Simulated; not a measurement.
# The cost of calculations on C2H7FSi2

C2H7FSi2 has 12 atoms, and is taken here as neutral and with spin multiplicity 1. A run at the CCSD(T)/def2-TZVPP level (275 basis functions) took 52 s, on 4 threads of an Intel Xeon 6975P-C (Granite Rapids). Every run below took under a minute.

Neighbour distances: Si–F 1.63 Å, Si–C 1.86 to 1.89 Å, Si–H 1.49 to 1.50 Å, C–H 1.09 Å. Single points, run with an electronic-structure code. Each run used 4 threads of an Intel Xeon 6975P-C (Granite Rapids).

| Method | Basis | Energy (hartree) | Correlation energy (hartree) | HOMO–LUMO gap (eV) | Dipole (D) | Wall time | Notes |
| --- | --- | --- | --- | --- | --- | --- | --- |
| LDA | def2-TZVPP (275 functions) | −755.66257 | – | 2.67 | – | 0.95 s |  |
| BLYP-D4 | def2-TZVPP (275 functions) | −759.34738 | – | 2.76 | – | 1.4 s |  |
| B97M-V | def2-TZVPP (275 functions) | −759.20717 | – | 3.19 | – | 4.3 s |  |
| r²SCAN-D4 | def2-TZVPP (275 functions) | −759.24150 | – | 3.06 | 1.84 | 2.6 s | also forces |
| HSE06-D4 | def2-TZVPP (275 functions) | −758.93041 | – | 3.88 | – | 2.2 s |  |
| PBE0-D4 | def2-TZVPP (275 functions) | −758.95337 | – | 4.66 | – | 2.0 s |  |
| r²SCAN0-D4 | def2-TZVPP (275 functions) | −759.21503 | – | 4.86 | – | 2.9 s |  |
| PBE-QIDH | def2-TZVPP (275 functions) | −758.75118 | – | – | – | 4.2 s | 13 frozen orbitals |
| MP2 | def2-QZVPP (521 functions) | −758.17141 | −0.89429 | – | – | 17 s | 13 frozen orbitals |
| RPA@PBE | def2-TZVPP (275 functions) | −758.59216 | −1.40555 | – | – | 3.7 s | 13 frozen orbitals |
| CCSD(T) | def2-TZVPP (275 functions) | −758.16705 | −0.91643 | – | – | 52 s | 13 frozen orbitals |

On like hardware and at like settings, PBE-QIDH/def2-TZVPP took about 3.1 times as long as BLYP-D4/def2-TZVPP, RPA@PBE/def2-TZVPP about 2.7 times and CCSD(T)/def2-TZVPP about 38 times. No ratio to BLYP-D4/def2-TZVPP is drawn for r²SCAN-D4/def2-TZVPP or MP2/def2-QZVPP, since the runs differ in settings.

The CCSD(T)/def2-TZVPP run was launched with `dft run in.yaml --threads 4 --pin off --events-out ev --progress --plain --max-ram 10444MiB`.

Times are wall-clock times, each measured once on a host shared with other jobs, which makes it rough. The times of the program are those of a development build of December 2026. Unless noted, its times include a search for a lower state from other starts. Results belong to these settings; their convergence is not shown here.
